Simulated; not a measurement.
# How long does CCSD(T) take for C2H6N2?

C2H6N2 (SMILES NC=CN) has 10 atoms, and is taken here as neutral and with spin multiplicity 1. A run at the CCSD(T)/def2-TZVPP level (208 basis functions) finished in 44 s, on 2 threads of an Intel Xeon Platinum 8375C (Ice Lake). Every run below took under a minute.

Neighbour distances: C–N 1.40 Å, C–C 1.33 Å, N–H 1.01 Å, C–H 1.08 Å. Single points, computed with an electronic-structure code. Hardware for each run: 2 threads of an Intel Xeon Platinum 8375C (Ice Lake).

| Method | Basis | Energy (hartree) | Correlation energy (hartree) | HOMO–LUMO gap (eV) | Dipole (D) | Wall time | Notes |
| --- | --- | --- | --- | --- | --- | --- | --- |
| LDA | def2-TZVPP (208 functions) | −187.74513 | – | 4.09 | – | 1.4 s |  |
| BLYP-D4 | def2-TZVPP (208 functions) | −189.32077 | – | 3.90 | – | 2.2 s |  |
| B97M-V | def2-TZVPP (208 functions) | −189.36103 | – | 4.49 | – | 7.5 s |  |
| r²SCAN-D4 | def2-TZVPP (208 functions) | −189.27075 | – | 4.85 | 0.27 | 4.1 s | also forces |
| HSE06-D4 | def2-TZVPP (208 functions) | −189.15110 | – | 5.29 | – | 2.6 s |  |
| PBE0-D4 | def2-TZVPP (208 functions) | −189.16185 | – | 6.06 | – | 2.5 s |  |
| ωB97X-V | def2-TZVPP (208 functions) | −189.31921 | – | 10.27 | – | 6.0 s |  |
| PBE-QIDH | def2-TZVPP (208 functions) | −189.12667 | – | – | – | 4.4 s | 4 frozen orbitals |
| MP2 | def2-QZVPP (408 functions) | −188.99245 | −0.80728 | – | – | 15 s | 4 frozen orbitals |
| RPA@PBE | def2-TZVPP (208 functions) | −189.35007 | −1.21390 | – | – | 4.0 s | 4 frozen orbitals |
| CCSD(T) | def2-TZVPP (208 functions) | −188.99216 | −0.81653 | – | – | 44 s | 4 frozen orbitals |

On like hardware and at like settings, PBE-QIDH/def2-TZVPP took about 3.2 times as long as LDA/def2-TZVPP, RPA@PBE/def2-TZVPP about 2.9 times and CCSD(T)/def2-TZVPP about 32 times. No ratio to LDA/def2-TZVPP is drawn for r²SCAN-D4/def2-TZVPP or MP2/def2-QZVPP, since the runs differ in settings.

The CCSD(T)/def2-TZVPP run was launched with `dft run in.yaml --threads 2 --pin off --events-out ev --progress --plain --max-ram 4352MiB`.

Each time is the wall time of a single run on a shared host, where other jobs can slow it. The times of the program are those of a development build of December 2026. Unless noted, its times include a search for a lower state from other starts. The results hold for the settings shown, and need not be converged.
